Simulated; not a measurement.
# C3H8ClPPt: results and run times by method

C3H8ClPPt has 14 atoms, and is taken here with a charge of +1 and with spin multiplicity 2. A run at the CCSD(T)/def2-SVP level (150 basis functions) needed 11 min, on 4 threads of an Arm Neoverse N1, building on an earlier run.

Neighbour distances include: Pt–Cl 2.38 Å, Pt–P 2.31 Å, Pt–C 2.15 to 2.19 Å, C–C 1.42 to 1.43 Å. Single points, run with an electronic-structure code. Settings: unrestricted; no search from other starts; core potential. Hardware for each run: 4 threads of an Arm Neoverse N1.
- PBE-D4 (def2-TZVP, 255 functions; started from an earlier run): 20 s; energy −1039.42425 hartree
- r²SCAN-D4 (def2-TZVP, 255 functions; started from an earlier run): 68 s; energy −1039.80403 hartree
- PBE0-D4 (def2-TZVP, 255 functions): 61 s; energy −1039.44207 hartree
- CCSD(T) (def2-SVP, 150 functions; 13 frozen orbitals; started from an earlier run): 11 min; energy −1037.45837 hartree, correlation energy −1.13858 hartree

No ratio to PBE-D4/def2-TZVP is drawn for r²SCAN-D4/def2-TZVP, PBE0-D4/def2-TZVP or CCSD(T)/def2-SVP, because of different settings or a start from an earlier run. The T1 diagnostic reaches 0.058, so coupled cluster is less dependable here than usual.

The CCSD(T)/def2-SVP run was launched with `dft run in.yaml --threads 4 --pin off --events-out ev --progress --plain --max-ram 8704MiB`.

Times are wall-clock times, each measured once on a host shared with other jobs, which makes it rough. The times of the program are those of a development build of December 2026. Results belong to these settings; their convergence is not shown here.
